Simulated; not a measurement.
# The cost of calculations on C6H5Cl3O2Zr

C6H5Cl3O2Zr has 17 atoms, and is taken here with a charge of −1 and with spin multiplicity 2. A run at the PBE0-D4/def2-TZVP level (429 basis functions) needed 12 s, on one NVIDIA H100 GPU and 2 threads of an AMD EPYC 7R13 (Zen 3). Every run below took under a minute.

Neighbour distances include: Zr–Cl 2.36 Å, Zr–C 2.51 to 2.53 Å, C–O 1.22 to 1.36 Å, C–C 1.42 to 1.49 Å. Single points, run with an electronic-structure code. Settings: def2-TZVP (429 functions); unrestricted; no search from other starts; density fitting; core potential. Each run used one NVIDIA H100 GPU and 2 threads of an AMD EPYC 7R13 (Zen 3).

| Method | Energy (hartree) | Wall time | Notes |
| --- | --- | --- | --- |
| BLYP-D4 | −1810.17045 | 8.0 s | started from an earlier run |
| PBE-D4 | −1809.31784 | 5.0 s | started from an earlier run |
| PBE0-D4 | −1809.41311 | 12 s |  |

No ratio to PBE-D4 is drawn for PBE0-D4, since the runs differ in settings. The highest filled level lies above zero in at least one run, where the extra charge is then held only by the finite basis.

The PBE0-D4 run was launched with `dft run in.yaml --threads 2 --pin off --events-out ev --progress --plain --max-ram 32768MiB --backend cuda --devices 0, --max-vram 18GiB`.

Each time is the wall time of a single run on a shared host, where other jobs can slow it. Other jobs may have used the GPU too. The times of the program are those of a development build of December 2026. The results hold for the settings shown, and need not be converged.
